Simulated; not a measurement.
# How long does HSE06 take for ZnSn2O5?

The system is a crystal of composition ZnSn2O5. A run at the HSE06 level (16 atoms, 4×4×2 k mesh) took 97 s, on one NVIDIA H100 GPU and 2 threads of an AMD EPYC 7R13 (Zen 3). Every run below took under five minutes.

Cell: 16 atoms, space group Cmcm, edges of 5.526, 5.526 and 10.280 Å, angles of 90°, 90° and 138.3°, 13.06 Å³ per atom. Single points with forces, stress and bands on a path, run with an electronic-structure code. Settings: no spin polarisation. Hardware for each run: one NVIDIA H100 GPU and 2 threads of an AMD EPYC 7R13 (Zen 3).

| Method | Basis | k mesh | Gap (eV) | Pressure (GPa) | Largest force (eV/Å) | Wall time |
| --- | --- | --- | --- | --- | --- | --- |
| PBE | PAW, 420 eV | 8×8×4 | 1.11 | 6.7 | 0.220 | 19 s |
| r²SCAN | PAW, 500 eV | 8×8×4 | 1.63 | 0.0 | 0.001 | 11 s |
| HSE06 | PAW, 420 eV | 4×4×2 | 2.75 | −0.8 | 0.290 | 97 s |
| PBE0 | PAW, 420 eV | 4×4×2 | 3.46 | −0.9 | 0.287 | 88 s |

No ratio to PBE is drawn for r²SCAN, HSE06 or PBE0, since the runs differ in settings.

Starting cell: 16 atoms, space group Cmcm, edges of 5.609, 5.609 and 10.411 Å, angles of 90°, 90° and 138.3°, 13.61 Å³ per atom. Relaxation of cell and atoms, computed with an electronic-structure code. Settings: plane waves to 500 eV with PAW; a 6×6×2 k mesh; no spin polarisation. r²SCAN took 24 s on one NVIDIA H100 GPU and 2 threads of an AMD EPYC 7R13 (Zen 3). Result: relaxed volume 13.06 Å³/atom, gap 1.64 eV.

Times are wall-clock times, each measured once on a shared host, where other jobs can slow it. Other jobs may have used the GPU too. The times of the program are those of a development build of December 2026. Gaps are read on the k mesh, which can miss the band edges. Results belong to these settings; their convergence is not shown here.
